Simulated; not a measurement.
# Timings for AlSnPH3F: r²SCAN, CCSD(T) and more

AlSnPH3F (SMILES [F][AlH][PH]#[SnH]) has 7 atoms, and is taken here as neutral and with spin multiplicity 1. A run at the CCSD(T)/def2-SVP level (91 basis functions) took 9.9 s, on 1 thread of an Arm Neoverse V1. Every run below took under a minute.

Neighbour distances include: Sn–P 2.52 Å, Al–P 2.28 Å, Al–F 1.67 Å, Sn–H 1.78 Å. Single points, computed with an electronic-structure code. Settings: core potential. Each one ran with 1 thread of an Arm Neoverse V1.

| Method | Basis | Energy (hartree) | Correlation energy (hartree) | Wall time | Notes |
| --- | --- | --- | --- | --- | --- |
| MP2 | def2-TZVPP (207 functions) | −898.13929 | −0.79130 | 9.3 s | 15 frozen orbitals |
| CCSD(T) | def2-SVP (91 functions) | −897.52277 | −0.51508 | 9.9 s | 15 frozen orbitals |

No cost ratio is given, since the runs differ in settings.

Another geometry was used too. Neighbour distances include: Sn–P 2.49 Å, Al–P 2.31 Å, Al–F 1.65 Å, Sn–H 1.81 Å. Single point, computed with an electronic-structure code. Settings: def2-SVP (91 functions); no search from other starts; core potential. r²SCAN-D4 took 3.3 s on 1 thread of an Arm Neoverse V1. Result: energy −899.52480 hartree, HOMO–LUMO gap 2.31 eV.

The CCSD(T)/def2-SVP run was launched with `dft run input.yaml --threads 1 --pin off --max-ram 2610MiB --events-out events.jsonl --progress --plain --runs-dir runs`.

Times are wall-clock times, each measured once on a shared host, where other jobs can slow it. The times of the program are those of a development build of December 2026. Unless noted, its times include a search for a lower state from other starts. The results hold for the settings shown, and need not be converged.
